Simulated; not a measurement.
What PBE and r²SCAN cost for C4CrO4

C4CrO4 has 9 atoms, and is taken here with a charge of −1 and with spin multiplicity 2. A geometry optimisation at the r²SCAN/def2-TZVPD level (356 basis functions) finished in 36 min, on 4 threads of an Intel Xeon Platinum 8259CL (Cascade Lake).

Neighbour distances at the start: Cr–C 1.89 to 1.92 Å, C–O 1.16 to 1.18 Å. Geometry optimisations, run with an electronic-structure code. Settings: def2-TZVPD (356 functions); unrestricted. Hardware for each run: 4 threads of an Intel Xeon Platinum 8259CL (Cascade Lake).

Method  Energy (hartree)  Wall time
PBE     −1497.41651       10 min
r²SCAN  −1497.84894       36 min

No cost ratio is given, because of possibly different numbers of steps.

The r²SCAN run was launched with:
    dft run input.yaml --threads 4 --pin off --max-ram 10240MiB --backend cpu --events-out ev --progress --plain --runs-dir out

Each time is the wall time of a single run on a host shared with other jobs, which makes it rough. The times of the program are those of a development build of December 2026. Unless noted, its times include a search for a lower state from other starts. Results belong to these settings; their convergence is not shown here.
